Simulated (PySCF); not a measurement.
# C8H9NSi: results and run times by method

C8H9NSi (SMILES Cc1cc(C#N)ccc1[SiH3]) has 19 atoms, and is taken here as neutral and with spin multiplicity 1. An NMR calculation at the PBE0/pcSseg-1 level (222 basis functions) finished in 38 s in PySCF, on 1 thread of an Arm Neoverse V1. Every run below took under a minute.

Neighbour distances include: Si–C 1.89 Å, C–N 1.15 Å, C–C 1.38 to 1.50 Å, Si–H 1.46 to 1.47 Å. NMR calculations, computed with PySCF 2.14.0 (with in-house routines). Settings: pcSseg-1 (222 functions); density fitting. Hardware for each run: 1 thread of an Arm Neoverse V1.
- LDA (continuum solvent, dichloromethane): 21 s; mean C shielding 57.0 ppm, mean H shielding 26.09 ppm, HOMO–LUMO gap 4.02 eV
- PBE0: 38 s; mean C shielding 64.5 ppm, mean H shielding 26.73 ppm, HOMO–LUMO gap 5.91 eV

No cost ratio is given, since the runs differ in settings.

Each time is the wall time of a single run on a host shared with other jobs, which makes it rough. Results belong to these settings; their convergence is not shown here.
